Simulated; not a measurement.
# What r²SCAN and CCSD(T) cost for CH9NSSi2

CH9NSSi2 (SMILES C[SiH](N)S[SiH3]) has 14 atoms, and is taken here as neutral and with spin multiplicity 1. A run at the CCSD(T)/def2-SVP level (127 basis functions) took 22 s, on 2 threads of an AMD EPYC 7R43 (Zen 3). Every run below took under a minute.

Neighbour distances include: Si–S 2.14 to 2.18 Å, Si–N 1.72 Å, Si–C 1.87 Å, Si–H 1.49 to 1.50 Å. Single points, run with an electronic-structure code. Each run used 2 threads of an AMD EPYC 7R43 (Zen 3).

| Method | Basis | Energy (hartree) | Correlation energy (hartree) | Wall time | Notes |
| --- | --- | --- | --- | --- | --- |
| MP2 | def2-TZVPP (314 functions) | −1073.95344 | −0.82314 | 16 s | 17 frozen orbitals |
| CCSD(T) | def2-SVP (127 functions) | −1073.40733 | −0.73908 | 22 s | 17 frozen orbitals |

No ratio is drawn from the two times, since the runs differ in settings.

Another geometry was used too. Neighbour distances include: Si–S 2.13 to 2.17 Å, Si–N 1.71 Å, Si–C 1.89 Å, Si–H 1.45 to 1.47 Å. Single point, run with an electronic-structure code. Settings: def2-SVP (127 functions); no search from other starts. r²SCAN-D4 took 3.3 s on 2 threads of an AMD EPYC 7R43 (Zen 3). Result: energy −1075.01829 hartree.

The CCSD(T)/def2-SVP run was launched with `dft run input.yaml --threads 2 --pin off --max-ram 4350MiB --events-out events.jsonl --progress --plain --runs-dir runs`.

Times are wall-clock times, each measured once on a host shared with other jobs, which makes it rough. The times of the program are those of a development build of December 2026. Unless noted, its times include a search for a lower state from other starts. The results hold for the settings shown, and need not be converged.
